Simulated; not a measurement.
# What PBE and CCSD(T) cost for C3H4F4O

C3H4F4O (SMILES FCCOC(F)(F)F) has 12 atoms, and is taken here as neutral and with spin multiplicity 1. A run at the CCSD(T)/def2-TZVPP level (304 basis functions) took 12 s, on one NVIDIA H100 GPU and 2 threads of an AMD EPYC 7R13 (Zen 3).

Neighbour distances: C–F 1.32 to 1.38 Å, C–O 1.34 to 1.43 Å, C–C 1.51 Å, C–H 1.09 Å. Single points, computed with an electronic-structure code. Hardware for each run: one NVIDIA H100 GPU and 2 threads of an AMD EPYC 7R13 (Zen 3).

| Method | Basis | Energy (hartree) | Correlation energy (hartree) | HOMO–LUMO gap (eV) | Dipole (D) | Wall time | Notes |
| --- | --- | --- | --- | --- | --- | --- | --- |
| PBE-D4 | def2-TZVPP (304 functions) | −590.98882 | – | 7.86 | 0.75 | 3.6 s | also forces |
| r²SCAN-D4 | def2-TZVPP (304 functions) | −591.32263 | – | 8.73 | 0.76 | 3.6 s | also forces |
| B3LYP-D4 | def2-TZVPP (304 functions) | −591.59599 | – | 10.13 | 0.77 | 4.3 s | also forces |
| PBE0-D4 | def2-TZVPP (304 functions) | −590.99748 | – | 10.70 | – | 3.3 s |  |
| ωB97X-V | def2-TZVPP (304 functions) | −591.39791 | – | 15.25 | – | 5.5 s |  |
| B2PLYP | def2-TZVPP (304 functions) | −591.22258 | – | – | – | 4.2 s | 8 frozen orbitals |
| MP2 | def2-QZVPP (576 functions) | −590.70430 | −1.86124 | – | – | 6.0 s | 8 frozen orbitals |
| CCSD(T) | def2-TZVPP (304 functions) | −590.61220 | −1.79477 | – | – | 12 s | 8 frozen orbitals |

No ratio to PBE-D4/def2-TZVPP is drawn for the higher levels, because of different settings or a GPU on a shared host.

Another geometry was used too. Neighbour distances: C–F 1.32 to 1.38 Å, C–O 1.34 to 1.43 Å, C–C 1.50 Å, C–H 1.09 Å. Single points, run with an electronic-structure code. Settings: def2-TZVPP (304 functions). Each one ran with 4 threads of an Arm Neoverse V2.

| Method | Energy (hartree) | Correlation energy (hartree) | HOMO–LUMO gap (eV) | Wall time | Notes |
| --- | --- | --- | --- | --- | --- |
| BLYP-D4 | −591.50691 | – | 8.15 | 3.5 s |  |
| RPA@PBE | −591.33075 | −2.61081 | – | 12 s | 8 frozen orbitals |

On like hardware and at like settings, RPA@PBE took about 3.3 times as long as BLYP-D4.

The CCSD(T)/def2-TZVPP run was launched with `dft run in.yaml --threads 2 --pin off --events-out ev --progress --plain --max-ram 22528MiB --backend cuda --devices 0, --max-vram 18GiB`.

Each time is the wall time of a single run on a shared host, where other jobs can slow it. Other jobs may have used the GPU too. The times of the program are those of a development build of December 2026. Unless noted, its times include a search for a lower state from other starts. Results belong to these settings; their convergence is not shown here.
